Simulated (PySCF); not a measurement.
# Au5: results and run times by method

Au5 has 5 atoms, and is taken here with a charge of −1 and with spin multiplicity 1. A run at the PBE0 level (160 basis functions) needed 25 s in PySCF, on 4 threads of an Intel Xeon at 2.5 GHz (Skylake/Cascade Lake), building on an earlier run. Every run below took under a minute.

Neighbour distances: Au–Au 2.66 to 3.00 Å. Single points with forces, run with PySCF 2.14.0. Settings: Au def2-SVP with ECP60 (160 functions); density fitting; started from an earlier run. Each one ran with 4 threads of an Intel Xeon at 2.5 GHz (Skylake/Cascade Lake).

| Method | Energy (hartree) | HOMO–LUMO gap (eV) | Wall time |
| --- | --- | --- | --- |
| PBE | −679.09573 | 1.32 | 28 s |
| PBE0 | −678.83988 | 2.50 | 25 s |
| TPSSh | −678.66539 | 1.85 | 29 s |
| ωB97X | −678.97294 | 5.52 | 38 s |

No ratio to PBE is drawn for PBE0, TPSSh or ωB97X, because of a start from an earlier run.

The PBE0 run was launched with `OMP_NUM_THREADS=4 python run.py`.

Each time is the wall time of a single run on a host shared with other jobs, which makes it rough. Results belong to these settings; their convergence is not shown here.
